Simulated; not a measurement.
# CH3ClOSi at 11 levels of theory: results, times and hardware

CH3ClOSi (SMILES CO[Si]Cl) has 7 atoms, and is taken here as neutral and with spin multiplicity 1. A run at the CCSD(T)/cc-pVDZ level (79 basis functions) needed 15 s, on 1 thread of an Arm Neoverse V1. Every run below took under five minutes.

Neighbour distances: Si–Cl 2.12 Å, Si–O 1.62 Å, C–O 1.41 Å, C–H 1.09 Å. Single points, run with an electronic-structure code. Settings: cc-pVDZ (79 functions). Hardware for each run: 1 thread of an Arm Neoverse V1.

| Method | Energy (hartree) | Correlation energy (hartree) | HOMO–LUMO gap (eV) | Wall time | Notes |
| --- | --- | --- | --- | --- | --- |
| PBE | −864.41106 | – | 3.71 | 6.6 s |  |
| revPBE | −864.70002 | – | 3.72 | 6.6 s |  |
| r²SCAN | −864.76267 | – | 4.01 | 15 s |  |
| HF | −862.97030 | – | 11.27 | 2.6 s |  |
| B3LYP | −864.91715 | – | 5.24 | 7.8 s |  |
| HSE06 | −864.46210 | – | 4.83 | 8.1 s |  |
| ωB97M-V | −864.80430 | – | 9.76 | 72 s |  |
| B2PLYP | −864.50165 | – | – | 11 s | 12 frozen orbitals |
| MP2 | −863.50966 | −0.53935 | – | 3.3 s | 12 frozen orbitals |
| RPA@PBE | −863.80485 | −0.87244 | – | 10 s | 12 frozen orbitals |
| CCSD(T) | −863.56609 | −0.59578 | – | 15 s | 12 frozen orbitals |

With matching settings and hardware, ωB97M-V took about 11 times as long as revPBE, B2PLYP about 1.7 times and RPA@PBE about 1.5 times. No ratio to revPBE is drawn for MP2 or CCSD(T), since the runs differ in settings. MP2 gives 91 % of the correlation energy of CCSD(T).

The CCSD(T) run was launched with `dft run in.yaml --threads 1 --pin off --max-ram 2610MiB --events-out events.jsonl --progress --plain --runs-dir runs`.

Each time is the wall time of a single run on a host shared with other jobs, which makes it rough. The program was a development build of December 2026, and later builds may differ in speed. Unless noted, its times include a search for a lower state from other starts. The results hold for the settings shown, and need not be converged.
